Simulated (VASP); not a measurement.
How long does r²SCAN take for MgBe2As2?

The system is a crystal of composition MgBe2As2. A run at the r²SCAN level (5 atoms, 2×2×1 k mesh) finished in 31 s in VASP, with 1 MPI rank on an Intel Xeon Platinum 8488C (Sapphire Rapids). Every run below took under a minute.

Cell: 5 atoms, space group P-3m1, edges of 3.785, 3.785 and 6.414 Å, angles of 90°, 90° and 120°, 15.92 Å³ per atom. Single points with forces and stress, computed with VASP 6.6.1. Settings: no spin polarisation. Each one ran with 1 MPI rank on an Intel Xeon Platinum 8488C (Sapphire Rapids).

Method  Basis                     k mesh  Gap (eV)  Pressure (GPa)  Largest force (eV/Å)  Wall time
LDA     PAW (As, Be, Mg), 600 eV  6×6×4   0.35      −3.4            0.056                 21 s
PBEsol  PAW (As, Be, Mg), 600 eV  6×6×4   0.38      −0.9            0.023                 22 s
r²SCAN  PAW (As, Be, Mg), 660 eV  2×2×1   1.53      2.9             0.833                 31 s

No ratio to LDA is drawn for r²SCAN, since the runs differ in settings. The time of r²SCAN includes a first step with PBE, which took 7.0 s.

Each step of the r²SCAN run was launched with:
    mpirun -np 1 vasp_std > vasp.out

Each time is the wall time of a single run on a shared host, where other jobs can slow it. Gaps are read on the k mesh, which can miss the band edges. The 2×2×1 mesh is coarse, and a denser one would cost more. The results hold for the settings shown, and need not be converged.
